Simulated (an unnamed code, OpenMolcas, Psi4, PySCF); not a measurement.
Timings for CHS: PBE, CCSD(T) and more

CHS (SMILES [CH]=S) has 3 atoms, and is taken here as neutral and with spin multiplicity 2.

Neighbour distances: C–S 1.56 Å, C–H 1.08 Å. Single points, computed with the unnamed code. Settings: STO-3G (15 functions); unrestricted. Hardware for each run: 1 thread of an Arm Neoverse V1.

Method    Energy (hartree)  Correlation energy (hartree)  Wall time  Notes
BLYP      −431.84393        –                             1.5 s
PBE       −431.66665        –                             1.0 s
r²SCAN    −431.86533        –                             4.5 s
HF        −431.05675        –                             0.14 s
B3LYP     −431.89694        –                             1.2 s
PBE0      −431.72299        –                             1.1 s
ωB97M-V   −431.92628        –                             13 s
B2PLYP    −431.67964        –                             1.3 s      6 frozen orbitals
MP2       −431.11190        −0.05514                      0.18 s     6 frozen orbitals
RPA@PBE   −431.20809        −0.17885                      1.8 s      6 frozen orbitals
CCSD(T)   −431.16029        −0.10353                      0.38 s     6 frozen orbitals
CCSDT     −431.16063        −0.10388                      0.97 s     6 frozen orbitals
CCSDT(Q)  −431.16111        −0.10435                      2.0 s      6 frozen orbitals
CCSDTQ    −431.16115        −0.10440                      37 s       6 frozen orbitals
full CI   −431.16120        –                             0.46 s     6 frozen orbitals

No ratio to PBE is drawn for the higher levels, because of different settings or searches for a lower state. ⟨S²⟩ of the unrestricted determinant reaches 1.26, against 0.75 for a pure spin state. CCSDTQ lies 0.86 millihartree below CCSD(T). The T1 diagnostic reaches 0.090, so coupled cluster is less dependable here than usual.

The geometry is the same as above. Single points, computed with PySCF 2.14.0. Settings: STO-6G (15 functions); unrestricted. Hardware for each run: 1 thread of an Arm Neoverse V1.

Method   Energy (hartree)  Correlation energy (hartree)  Dipole (D)  Notes
PBE      −435.06151        –                             0.82
r²SCAN   −435.26276        –                             0.76
PBE0     −435.10987        –                             0.75
B2PLYP   −435.06511        –                             –           6 frozen orbitals
MP2      −434.48102        −0.05489                      –           6 frozen orbitals
CISD     −434.51784        −0.09171                      –           6 frozen orbitals
CCSD(T)  −434.52998        −0.10386                      –           6 frozen orbitals
CCSDT    −434.53028        −0.10415                      –           6 frozen orbitals

⟨S²⟩ of the unrestricted determinant reaches 1.27, against 0.75 for a pure spin state. CCSDT lies 0.30 millihartree below CCSD(T). The T1 diagnostic reaches 0.091, so coupled cluster is less dependable here than usual.

The geometry is the same as above. Single points, computed with OpenMolcas 26.06. Settings: STO-3G (15 functions). Each one ran with 1 thread of an Arm Neoverse V1.

Method   Energy (hartree)  Dipole (D)  Notes
PBE      −431.66665        0.81        unrestricted
r²SCAN   −431.86534        0.76        unrestricted
HF       −431.05675        0.48        unrestricted
PBE0     −431.72299        0.76        unrestricted
CCSD(T)  −431.16451        –           6 frozen orbitals; restricted open-shell

⟨S²⟩ of the unrestricted determinant reaches 1.26, against 0.75 for a pure spin state.

The geometry is the same as above. Single points, run with Psi4 1.11. Settings: unrestricted.

Method   Basis                       Energy (hartree)  Correlation energy (hartree)  Dipole (D)  Hardware                                       Notes
BLYP     6-31G* (34 functions)       −436.76886        –                             1.10        1 thread, Intel Xeon 6975P-C (Granite Rapids)
PBE0     6-311G** (50 functions)     −436.63136        –                             1.19        1 thread, AMD EPYC 9R45 (Zen 5)
MP2      cc-pV(T+d)Z (83 functions)  −436.22443        −0.28904                      –           1 thread, Intel Xeon 6975P-C (Granite Rapids)  6 frozen orbitals
CCSD(T)  6-31+G* (42 functions)      −436.14539        −0.26270                      –           1 thread, Intel Xeon 6975P-C (Granite Rapids)  6 frozen orbitals

No ratio to BLYP/6-31G* is drawn for PBE0/6-311G**, MP2/cc-pV(T+d)Z or CCSD(T)/6-31+G*, since the runs differ in hardware or settings. ⟨S²⟩ of the unrestricted determinant reaches 1.02, against 0.75 for a pure spin state. The T1 diagnostic reaches 0.092, so coupled cluster is less dependable here than usual.

The CCSD(T)/6-31+G* run was launched with:
    psi4 --qcschema chs.json -n 1 --memory 1600MB

Each time is the wall time of a single run on a shared host, where other jobs can slow it. The times of the unnamed code are those of a development build of December 2026. Unless noted, its times include a search for a lower state from other starts. Results belong to these settings; their convergence is not shown here.
